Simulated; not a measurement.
# CH8AlNSSi at 12 levels of theory: results, times and hardware

CH8AlNSSi (SMILES C[S][Al]([NH2])[SiH3]) has 13 atoms, and is taken here as neutral and with spin multiplicity 1. A run at the CCSD(T)/def2-TZVPP level (300 basis functions) finished in 8.0 min, on 4 threads of an Arm Neoverse N1. Every run below took under ten minutes.

Neighbour distances include: Al–S 2.18 Å, Al–Si 2.45 Å, C–S 1.82 Å, Al–N 1.77 Å. Single points, computed with an electronic-structure code. Each run used 4 threads of an Arm Neoverse N1.

| Method | Basis | Energy (hartree) | Correlation energy (hartree) | HOMO–LUMO gap (eV) | Dipole (D) | Wall time | Notes |
| --- | --- | --- | --- | --- | --- | --- | --- |
| BLYP-D4 | def2-TZVPP (300 functions) | −1027.90187 | – | 4.06 | – | 4.9 s |  |
| revPBE-D4 | def2-TZVPP (300 functions) | −1027.74427 | – | 4.09 | – | 4.9 s |  |
| B97M-V | def2-TZVPP (300 functions) | −1027.69151 | – | 4.44 | – | 24 s |  |
| r²SCAN-D4 | def2-TZVPP (300 functions) | −1027.79811 | – | 4.50 | 0.63 | 13 s | also forces |
| HF | cc-pVDZ (122 functions) | −1025.43427 | – | – | – | 1.1 s |  |
| HSE06-D4 | def2-TZVPP (300 functions) | −1027.42432 | – | 5.21 | – | 9.5 s |  |
| PBE0-D4 | def2-TZVPP (300 functions) | −1027.45074 | – | 5.98 | – | 8.5 s |  |
| ωB97X-V | def2-TZVPP (300 functions) | −1027.75829 | – | 10.23 | – | 20 s |  |
| B2PLYP | def2-TZVPP (300 functions) | −1027.48163 | – | – | – | 15 s | 17 frozen orbitals |
| MP2 | def2-QZVPP (564 functions) | −1026.36961 | −0.83045 | – | – | 61 s | 17 frozen orbitals |
| RPA@PBE | def2-TZVPP (300 functions) | −1026.79416 | −1.35100 | – | – | 15 s | 17 frozen orbitals |
| CCSD(T) | def2-TZVPP (300 functions) | −1026.37923 | −0.87201 | – | – | 8.0 min | 17 frozen orbitals |

With matching settings and hardware, B2PLYP/def2-TZVPP took about 3.0 times as long as BLYP-D4/def2-TZVPP, RPA@PBE/def2-TZVPP about 3.0 times and CCSD(T)/def2-TZVPP about 98 times. No ratio to BLYP-D4/def2-TZVPP is drawn for r²SCAN-D4/def2-TZVPP or MP2/def2-QZVPP, since the runs differ in settings.

The CCSD(T)/def2-TZVPP run was launched with `dft run in.yaml --threads 4 --pin off --events-out ev --progress --plain --max-ram 10444MiB`.

Times are wall-clock times, each measured once on a shared host, where other jobs can slow it. The program was a development build of December 2026, and later builds may differ in speed. Unless noted, its times include a search for a lower state from other starts. Results belong to these settings; their convergence is not shown here.
